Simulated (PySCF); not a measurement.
# C7H9NO at 2 levels of theory: results, times and hardware

C7H9NO (SMILES COCc1cccnc1) has 18 atoms, and is taken here as neutral and with spin multiplicity 1. An NMR calculation at the PBE0/pcSseg-1 level (198 basis functions) needed 43 s in PySCF, on 1 thread of an Intel Xeon Platinum 8488C (Sapphire Rapids). Every run below took under a minute.

Neighbour distances: C–O 1.40 to 1.41 Å, C–N 1.32 Å, C–C 1.38 to 1.50 Å, C–H 1.08 to 1.10 Å. NMR calculation, run with PySCF 2.14.0 (with in-house routines). Settings: pcSseg-1 (198 functions); density fitting. PBE0 took 43 s on 1 thread of an Intel Xeon Platinum 8488C (Sapphire Rapids). Result: mean C shielding 63.5 ppm, mean H shielding 25.85 ppm, HOMO–LUMO gap 6.57 eV.

Another geometry was used too. Neighbour distances: C–O 1.40 to 1.41 Å, C–N 1.32 Å, C–C 1.38 to 1.50 Å, C–H 1.08 to 1.11 Å. NMR calculation with field gradients and a triplet excitation, run with PySCF 2.14.0 (with in-house routines). Settings: pcseg-1 (171 functions); density fitting. revPBE took 36 s on 1 thread of an Intel Xeon Platinum 8488C (Sapphire Rapids). Result: mean C shielding 73.6 ppm, mean H shielding 25.94 ppm, HOMO–LUMO gap 4.15 eV.

Each time is the wall time of a single run on a shared host, where other jobs can slow it. Results belong to these settings; their convergence is not shown here.
